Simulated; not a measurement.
# CHF2SeSi: results and run times by method

CHF2SeSi (SMILES F[Si](F)C=[Se]) has 6 atoms, and is taken here as neutral and with spin multiplicity 2. A run at the CCSD(T)/def2-SVP level (97 basis functions) finished in 31 s, on 2 threads of an Intel Xeon Platinum 8259CL (Cascade Lake). Every run below took under a minute.

Neighbour distances: C–Se 1.85 Å, Si–F 1.60 Å, Si–C 1.72 Å, C–H 1.10 Å. Single points, computed with an electronic-structure code. Settings: unrestricted. Each run used 2 threads of an Intel Xeon Platinum 8259CL (Cascade Lake).

| Method | Basis | Energy (hartree) | Correlation energy (hartree) | Wall time | Notes |
| --- | --- | --- | --- | --- | --- |
| MP2 | def2-TZVPP (197 functions) | −2927.29288 | −1.01191 | 20 s | 17 frozen orbitals |
| CCSD(T) | def2-SVP (97 functions) | −2926.40552 | −0.84017 | 31 s | 17 frozen orbitals |

No cost ratio is given, since the runs differ in settings.

Another geometry was used too. Neighbour distances: C–Se 1.86 Å, Si–F 1.58 to 1.59 Å, Si–C 1.78 Å, C–H 1.08 Å. Single point, run with an electronic-structure code. Settings: def2-SVP (97 functions); unrestricted; no search from other starts. r²SCAN-D4 took 2.9 s on 2 threads of an Intel Xeon Platinum 8259CL (Cascade Lake). Result: energy −2928.76798 hartree.

The CCSD(T)/def2-SVP run was launched with `dft run input.yaml --threads 2 --pin off --max-ram 4350MiB --events-out events.jsonl --progress --plain --runs-dir runs`.

Each time is the wall time of a single run on a shared host, where other jobs can slow it. The program was a development build of December 2026, and later builds may differ in speed. Unless noted, its times include a search for a lower state from other starts. Results belong to these settings; their convergence is not shown here.
